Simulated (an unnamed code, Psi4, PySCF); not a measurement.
# The cost of calculations on CHN

CHN has 3 atoms, and is taken here as neutral and with spin multiplicity 1. A run at the CCSD(T)/def2-QZVPP level (144 basis functions) took 5.5 s in the unnamed code, on 1 thread of an Arm Neoverse V2.

Neighbour distances: C–N 1.16 Å, N–H 1.00 Å. The geometry need not be a minimum. Single points, run with the unnamed code.

| Method | Basis | Energy (hartree) | Correlation energy (hartree) | HOMO–LUMO gap (eV) | Wall time | Hardware | Notes |
| --- | --- | --- | --- | --- | --- | --- | --- |
| PBE | 6-31G (20 functions) | −93.25266 | – | 6.70 | 0.21 s | 1 thread, Arm Neoverse V2 |  |
| r²SCAN | 6-31G (20 functions) | −93.30981 | – | – | 0.54 s | 1 thread, Arm Neoverse V2 |  |
| HF | 6-31G (20 functions) | −92.81466 | – | 18.42 | 0.09 s | 1 thread, Arm Neoverse V2 |  |
| B3LYP | 6-31G (20 functions) | −93.36793 | – | – | 0.24 s | 1 thread, Arm Neoverse V2 |  |
| PBE0 | 6-31G (20 functions) | −93.25218 | – | 9.63 | 0.21 s | 1 thread, Arm Neoverse V2 |  |
| ωB97M-V | 6-31G (20 functions) | −93.33816 | – | 14.61 | 0.84 s | 1 thread, Arm Neoverse V2 |  |
| B2PLYP | 6-31G (20 functions) | −93.24811 | – | – | 0.30 s | 1 thread, Arm Neoverse V2 | 2 frozen orbitals |
| MP2 | 6-31G* (32 functions) | −93.12441 | −0.26943 | – | 0.12 s | 1 thread, Arm Neoverse V1 | 2 frozen orbitals |
| RPA@PBE | 6-31G (20 functions) | −93.09570 | −0.29249 | – | 0.30 s | 1 thread, Arm Neoverse V2 | 2 frozen orbitals |
| MRCISD+Q(2,2) | 6-31G (20 functions) | −93.01581 | – | – | 0.33 s | 1 thread, Arm Neoverse V2 | frozen core |
| SC-NEVPT2(2,2) | 6-31G (20 functions) | −93.00353 | – | – | 0.21 s | 1 thread, Arm Neoverse V2 | frozen core |
| CCSD(T) | 6-31G (20 functions) | −93.01934 | −0.20468 | – | 0.18 s | 1 thread, Arm Neoverse V2 | 2 frozen orbitals |
| CCSD(T) | def2-TZVPP (76 functions) | −93.25380 | −0.35724 | – | 1.8 s | 1 × NVIDIA H100 + 1 thread, AMD EPYC 7R13 (Zen 3) | 2 frozen orbitals |
| CCSD(T) | def2-QZVPP (144 functions) | −93.27778 | −0.37745 | – | 5.5 s | 1 thread, Arm Neoverse V2 | 2 frozen orbitals |
| BCCD(T) | 6-31G (20 functions) | −93.01938 | −0.20472 | – | 0.21 s | 1 thread, Arm Neoverse V2 | 2 frozen orbitals |
| CCSDT(Q) | 6-31G (20 functions) | −93.02040 | −0.20574 | – | 0.54 s | 1 thread, Arm Neoverse V2 | 2 frozen orbitals |
| CCSDTQ | 6-31G (20 functions) | −93.02033 | −0.20566 | – | 5.5 s | 1 thread, Arm Neoverse V2 | 2 frozen orbitals |
| full CI | 6-31G (20 functions) | −93.02040 | – | – | 72 s | 1 thread, Arm Neoverse V2 | 2 frozen orbitals |

On like hardware and at like settings, full CI/6-31G took about 13 times as long as CCSDTQ/6-31G. CCSDTQ/6-31G lies 0.99 millihartree below CCSD(T)/6-31G.

Neighbour distances at the start: C–N 1.16 Å, N–H 1.00 Å. Geometry optimisations, run with the unnamed code.

| Method | Basis | Energy (hartree) | Correlation energy (hartree) | Dipole (D) | Wall time | Hardware | Notes |
| --- | --- | --- | --- | --- | --- | --- | --- |
| PBE-D4 | def2-TZVPP (76 functions) | −93.32448 | – | 3.11 | 4.3 s | 2 threads, Intel Xeon at 2.5 GHz (Skylake/Cascade Lake) |  |
| r²SCAN-D4 | def2-TZVPP (76 functions) | −93.38181 | – | 3.13 | 6.0 s | 2 threads, Intel Xeon at 2.5 GHz (Skylake/Cascade Lake) |  |
| B3LYP-D4 | def2-TZVPP (76 functions) | −93.44365 | – | 3.08 | 4.9 s | 2 threads, Intel Xeon at 2.5 GHz (Skylake/Cascade Lake) |  |
| B2PLYP | def2-TZVPP (76 functions) | −93.36876 | – | – | 9.6 s | 2 threads, Intel Xeon at 2.5 GHz (Skylake/Cascade Lake) | 2 frozen orbitals |
| MP2 | def2-TZVPP (76 functions) | −93.22735 | −0.33204 | – | 3.6 s | 1 thread, Arm Neoverse V1 | 2 frozen orbitals |
| CCSD(T) | cc-pV(T+d)Z | −93.25142 | −0.35997 | – | 11 s | 2 threads, Arm Neoverse V1 | 2 frozen orbitals |

No ratio to PBE-D4/def2-TZVPP is drawn for the higher levels, because of different hardware or settings or possibly different numbers of steps.

Neighbour distances: C–N 1.16 Å, N–H 1.00 Å. Single points, computed with Psi4 1.11. Settings: aug-cc-pVTZ (115 functions).

| Method | Energy (hartree) | Correlation energy (hartree) | HOMO–LUMO gap (eV) | Dipole (D) | Notes |
| --- | --- | --- | --- | --- | --- |
| PBE | −93.32154 | – | 6.68 | 3.12 |  |
| M06-L | −93.42041 | – | 7.33 | 3.07 |  |
| HF | −92.89394 | – | 13.97 | 2.90 |  |
| PBE0 | −93.32172 | – | 9.02 | 3.08 |  |
| B2PLYP | −93.36828 | – | – | – | 2 frozen orbitals; density fitting for correlation |
| MP2 | −93.23096 | −0.33703 | – | – | 2 frozen orbitals |
| MP3 | −93.23623 | −0.34229 | – | – | 2 frozen orbitals |
| CCSD(T) | −93.25721 | −0.36327 | – | – | 2 frozen orbitals |

MP2 gives 93 % of the correlation energy of CCSD(T).

Another geometry was used too. Neighbour distances: C–N 1.17 Å, N–H 1.00 Å. Single points, run with PySCF 2.14.0 (with in-house routines).

| Method | Basis | Energy (hartree) | Correlation energy (hartree) | HOMO–LUMO gap (eV) | Dipole (D) | Notes |
| --- | --- | --- | --- | --- | --- | --- |
| PBE-D3(BJ) | ma-def2-TZVP (76 functions) | −93.32427 | – | 6.67 | 3.13 | density fitting |
| r²SCAN-D3(BJ) | ma-def2-TZVP (76 functions) | −93.38118 | – | 7.44 | 3.13 | density fitting |
| HF | aug-cc-pVTZ (115 functions) | −92.89280 | – | 14.02 | 2.88 | density fitting |
| PBE0-D3(BJ) | aug-cc-pVTZ (115 functions) | −93.32229 | – | 9.05 | 3.06 | density fitting |
| MP2 | aug-cc-pVTZ (115 functions) | −93.23122 | −0.33838 | – | – | 2 frozen orbitals |
| CCSD(T) | aug-cc-pVTZ (115 functions) | −93.25745 | −0.36461 | – | – | 2 frozen orbitals |

No ratio to PBE-D3(BJ)/ma-def2-TZVP is drawn for the higher levels, since the runs differ in hardware or settings. MP2/aug-cc-pVTZ gives 93 % of the correlation energy of CCSD(T)/aug-cc-pVTZ.

The CCSD(T)/def2-QZVPP run was launched with `dft run in.yaml --threads 1 --pin off --events-out ev --progress --plain --max-ram 2393MiB`.

Times are wall-clock times, each measured once on a host shared with other jobs, which makes it rough. Other jobs may have used the GPU too. The unnamed code was a development build of December 2026, and later builds may differ in speed. Unless noted, its times include a search for a lower state from other starts. The results hold for the settings shown, and need not be converged.
